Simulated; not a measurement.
# What PBE and r²SCAN cost for La2Fe2S2O3

The system is a periodic cell of composition La2Fe2S2O3. A run at the r²SCAN level (9 atoms, 8×8×8 k mesh) needed 12 s, on 8 threads of an Intel Xeon Platinum 8375C (Ice Lake). Every run below took under ten minutes.

Starting cell: 18 atoms, edges of 9.532, 9.532 and 8.096 Å, angles of 102.3°, 102.3° and 24.5°, 16.55 Å³ per atom. Relaxation of the atoms, run with an electronic-structure code. Further output: populations and field gradients. Settings: plane waves to 420 eV with PAW; a 6×6×4 k mesh; spin-polarised. PBE took 6.3 min on 4 threads of an AMD EPYC 9R45 (Zen 5). Result: no gap.

Another cell: 9 atoms, space group I4/mmm, edges of 9.453 Å, angles of 155.4°, 155.4° and 35.1°, 16.24 Å³ per atom. Single point with forces and stress, run with an electronic-structure code. Settings: plane waves to 500 eV with PAW; an 8×8×8 k mesh; no spin polarisation. r²SCAN took 12 s on 8 threads of an Intel Xeon Platinum 8375C (Ice Lake). Result: gap 0.01 eV, pressure −7.4 GPa, largest force 1.473 eV/Å.

The forces show that the atoms are well away from equilibrium.

The r²SCAN run was launched with `dft run input.yaml --threads 8 --pin off --max-ram 22528MiB --backend cpu --events-out ev --progress --plain --runs-dir out`.

Times are wall-clock times, each measured once on a shared host, where other jobs can slow it. The times of the program are those of a development build of December 2026. With spin, its times can include a search for a lower state. Gaps are read on the k mesh, which can miss the band edges. The results hold for the settings shown, and need not be converged.
